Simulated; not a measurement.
# C4H11NSe: results and run times by method

C4H11NSe (SMILES CNCC[Se]C) has 17 atoms, and is taken here as neutral and with spin multiplicity 1. A run at the CCSD(T)/def2-SVP level (157 basis functions) needed 61 s, on 4 threads of an Arm Neoverse V1. Every run below took under five minutes.

Neighbour distances include: C–Se 1.96 to 1.97 Å, C–N 1.45 Å, C–C 1.52 Å, N–H 1.02 Å. Single points, run with an electronic-structure code. Each run used 4 threads of an Arm Neoverse V1.

| Method | Basis | Energy (hartree) | Correlation energy (hartree) | Wall time | Notes |
| --- | --- | --- | --- | --- | --- |
| MP2 | def2-TZVPP (357 functions) | −2613.42558 | −1.19666 | 12 s | 14 frozen orbitals |
| CCSD(T) | def2-SVP (157 functions) | −2612.78001 | −1.08490 | 61 s | 14 frozen orbitals |

No cost ratio is given, since the runs differ in settings.

Another geometry was used too. Neighbour distances include: C–Se 1.95 to 1.97 Å, C–N 1.45 Å, C–C 1.52 Å, N–H 1.02 Å. Single point, run with an electronic-structure code. Settings: def2-SVP (157 functions); no search from other starts. r²SCAN-D4 took 3.0 s on 4 threads of an Arm Neoverse V1. Result: energy −2614.74183 hartree.

The CCSD(T)/def2-SVP run was launched with `dft run input.yaml --threads 4 --pin off --max-ram 7830MiB --events-out events.jsonl --progress --plain --runs-dir runs`.

Each time is the wall time of a single run on a host shared with other jobs, which makes it rough. The times of the program are those of a development build of December 2026. Unless noted, its times include a search for a lower state from other starts. Results belong to these settings; their convergence is not shown here.
